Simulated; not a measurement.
# What LDA and CCSD(T) cost for CH8AlPSi2

CH8AlPSi2 has 13 atoms, and is taken here as neutral and with spin multiplicity 1. A run at the CCSD(T)/def2-TZVPP level (311 basis functions) needed 13 min, on 4 threads of an Arm Neoverse V2.

Neighbour distances include: Si–P 2.17 Å, Al–P 2.46 Å, Si–Si 2.42 Å, Al–Si 2.63 to 2.76 Å. Single points, run with an electronic-structure code. Hardware for each run: 4 threads of an Arm Neoverse V2.

| Method | Basis | Energy (hartree) | Correlation energy (hartree) | HOMO–LUMO gap (eV) | Dipole (D) | Wall time | Notes |
| --- | --- | --- | --- | --- | --- | --- | --- |
| LDA | def2-TZVPP (311 functions) | −1200.68683 | – | 3.61 | – | 1.9 s |  |
| revPBE-D4 | def2-TZVPP (311 functions) | −1205.51958 | – | 3.67 | – | 3.0 s |  |
| B97M-V | def2-TZVPP (311 functions) | −1205.45252 | – | 3.97 | – | 13 s |  |
| r²SCAN-D4 | def2-TZVPP (311 functions) | −1205.60498 | – | 4.00 | 3.25 | 7.5 s | also forces |
| HSE06-D4 | def2-TZVPP (311 functions) | −1205.17592 | – | 4.56 | – | 5.5 s |  |
| LC-ωPBE | def2-TZVPP (311 functions) | −1205.32960 | – | 9.62 | – | 3.9 s |  |
| PBE0-D4 | def2-TZVPP (311 functions) | −1205.20586 | – | 5.31 | – | 5.0 s |  |
| B2PLYP | def2-TZVPP (311 functions) | −1205.19299 | – | – | – | 8.5 s | 21 frozen orbitals |
| MP2 | def2-QZVPP (577 functions) | −1203.81977 | −0.71198 | – | – | 36 s | 21 frozen orbitals |
| RPA@PBE | def2-TZVPP (311 functions) | −1204.22136 | −1.22315 | – | – | 8.5 s | 21 frozen orbitals |
| CCSD(T) | def2-TZVPP (311 functions) | −1203.84099 | −0.76910 | – | – | 13 min | 21 frozen orbitals |

At the same numerical settings on the same kind of machine, B2PLYP/def2-TZVPP took about 4.6 times as long as LDA/def2-TZVPP, RPA@PBE/def2-TZVPP about 4.6 times and CCSD(T)/def2-TZVPP about 410 times. No ratio to LDA/def2-TZVPP is drawn for r²SCAN-D4/def2-TZVPP or MP2/def2-QZVPP, since the runs differ in settings.

The CCSD(T)/def2-TZVPP run was launched with `dft run in.yaml --threads 4 --pin off --events-out ev --progress --plain --max-ram 10444MiB`.

Times are wall-clock times, each measured once on a shared host, where other jobs can slow it. The program was a development build of December 2026, and later builds may differ in speed. Unless noted, its times include a search for a lower state from other starts. Results belong to these settings; their convergence is not shown here.
